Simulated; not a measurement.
# Zn3S3: results and run times by method

Zn3S3 has 6 atoms, and is taken here as neutral and with spin multiplicity 1. A run at the CCSD(T)/def2-SVP level (147 basis functions) needed 23 s, on 4 threads of an Intel Xeon Platinum 8259CL (Cascade Lake), building on an earlier run. Every run below took under a minute.

Neighbour distances: Zn–Zn 2.84 Å, Zn–S 2.19 Å. Single points, computed with an electronic-structure code. Settings: no search from other starts. Each run used 4 threads of an Intel Xeon Platinum 8259CL (Cascade Lake).

| Method | Basis | Energy (hartree) | Correlation energy (hartree) | HOMO–LUMO gap (eV) | Wall time | Notes |
| --- | --- | --- | --- | --- | --- | --- |
| PBE-D4 | def2-TZVP (255 functions) | −6531.72949 | – | 2.95 | 5.0 s | started from an earlier run |
| revPBE-D4 | def2-TZVP (255 functions) | −6532.46459 | – | 3.00 | 4.7 s | started from an earlier run |
| r²SCAN-D4 | def2-TZVP (255 functions) | −6532.91431 | – | 3.44 | 12 s | started from an earlier run |
| HF | 6-31G (120 functions) | −6525.15287 | – | 10.16 | 2.2 s |  |
| B3LYP-D4 | 6-31G (120 functions) | −6532.06870 | – | 4.41 | 3.9 s |  |
| BHLYP-D4 | def2-TZVP (255 functions) | −6532.90355 | – | 6.55 | 13 s | started from an earlier run |
| PBE0-D4 | def2-TZVP (255 functions) | −6531.87647 | – | 4.86 | 14 s | started from an earlier run; also forces |
| MP2 | def2-TZVP (255 functions) | −6528.00938 | −1.75736 | – | 12 s | 42 frozen orbitals; started from an earlier run |
| RPA@PBE | def2-TZVP (255 functions) | −6528.47043 | −2.37635 | – | 11 s | 42 frozen orbitals; started from an earlier run |
| CCSD(T) | def2-SVP (147 functions) | −6526.37342 | −1.26868 | – | 23 s | 42 frozen orbitals; started from an earlier run |

On like hardware and at like settings, B3LYP-D4/6-31G took about 1.8 times as long as HF/6-31G. No ratio to HF/6-31G is drawn for the other higher levels, since the runs differ in settings.

The CCSD(T)/def2-SVP run was launched with `dft run in.yaml --threads 4 --pin off --events-out ev --progress --plain --max-ram 8704MiB`.

Each time is the wall time of a single run on a shared host, where other jobs can slow it. The program was a development build of December 2026, and later builds may differ in speed. The results hold for the settings shown, and need not be converged.
